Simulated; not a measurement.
Timings for C2H2BO: PBE, CCSD(T) and more

C2H2BO (SMILES [O-]B1C=C1) has 6 atoms, and is taken here with a charge of −1 and with spin multiplicity 1. A run at the CCSD(T)/def2-TZVPPD level (185 basis functions) needed 43 s, on 2 threads of an Arm Neoverse V2.

Neighbour distances: B–O 1.28 Å, C–C 1.35 Å, B–C 1.55 Å, C–H 1.10 Å. Single points, run with an electronic-structure code. Settings: def2-TZVPPD (185 functions). Hardware for each run: 2 threads of an Arm Neoverse V2.

Method     Energy (hartree)  Correlation energy (hartree)  HOMO–LUMO gap (eV)  Wall time  Notes
PBE-D4     −177.35100        –                             –                   2.1 s
r²SCAN-D4  −177.46370        –                             –                   3.2 s
B3LYP-D4   −177.57944        –                             –                   2.5 s
PBE0-D4    −177.35425        –                             4.14                2.0 s
ωB97M-V    −177.50368        –                             –                   7.5 s
CCSD(T)    −177.19396        −0.70049                      –                   43 s       4 frozen orbitals

On like hardware and at like settings, r²SCAN-D4 took about 1.6 times as long as PBE-D4, ωB97M-V about 3.6 times and CCSD(T) about 21 times.

The CCSD(T) run was launched with:
    dft run in.yaml --threads 2 --pin off --events-out ev --progress --plain --max-ram 4352MiB

Each time is the wall time of a single run on a shared host, where other jobs can slow it. The times of the program are those of a development build of December 2026. Unless noted, its times include a search for a lower state from other starts. Results belong to these settings; their convergence is not shown here.
